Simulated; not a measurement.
# What HF and r²SCAN cost for CH6InNO

CH6InNO has 10 atoms, and is taken here as neutral and with spin multiplicity 1. A run at the r²SCAN-D4/def2-SVP level (98 basis functions) took 1.9 s, on 2 threads of an Arm Neoverse V2. Every run below took under ten seconds.

Neighbour distances include: In–O 2.05 Å, In–N 2.41 Å, In–C 2.71 Å, C–O 1.37 Å. Single points, run with an electronic-structure code. Each run used 2 threads of an Arm Neoverse V2.

| Method | Basis | Energy (hartree) | Wall time | Notes |
| --- | --- | --- | --- | --- |
| r²SCAN-D4 | def2-SVP (98 functions) | −361.65431 | 1.9 s | no search from other starts; core potential |
| HF | STO-3G (48 functions) | −5851.38387 | 0.36 s |  |

No ratio is drawn from the two times, since the runs differ in settings.

The r²SCAN-D4/def2-SVP run was launched with `dft run input.yaml --threads 2 --pin off --max-ram 4350MiB --events-out events.jsonl --progress --plain --runs-dir runs`.

Times are wall-clock times, each measured once on a host shared with other jobs, which makes it rough. The program was a development build of December 2026, and later builds may differ in speed. Unless noted, its times include a search for a lower state from other starts. Results belong to these settings; their convergence is not shown here.
